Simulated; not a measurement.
# Timings for IrPd3: PBE and r²SCAN

The system is a crystal of composition IrPd3. A relaxation of cell and atoms at the r²SCAN level (4 atoms, 6×6×6 k mesh) took 35 s, on 1 thread of an Arm Neoverse V2. Every run below took under a minute.

Starting cell: 4 atoms, space group Fm-3m, edges of 4.504 Å, angles of 60°, 16.16 Å³ per atom. Relaxations of cell and atoms, run with an electronic-structure code. Settings: a 6×6×6 k mesh; no spin polarisation.

| Method | Basis | Relaxed volume (Å³/atom) | Gap (eV) | Wall time | Hardware |
| --- | --- | --- | --- | --- | --- |
| PBE | PAW, 420 eV | 15.20 | none | 13 s | 1 thread, Arm Neoverse V1 |
| r²SCAN | PAW, 500 eV | 14.85 | none | 35 s | 1 thread, Arm Neoverse V2 |

No ratio is drawn from the two times, since the runs differ in hardware and settings.

The r²SCAN run was launched with `dft run input.yaml --threads 1 --pin off --max-ram 3072MiB --backend cpu --events-out ev --progress --plain --runs-dir out`.

Each time is the wall time of a single run on a shared host, where other jobs can slow it. The program was a development build of December 2026, and later builds may differ in speed. Results belong to these settings; their convergence is not shown here.
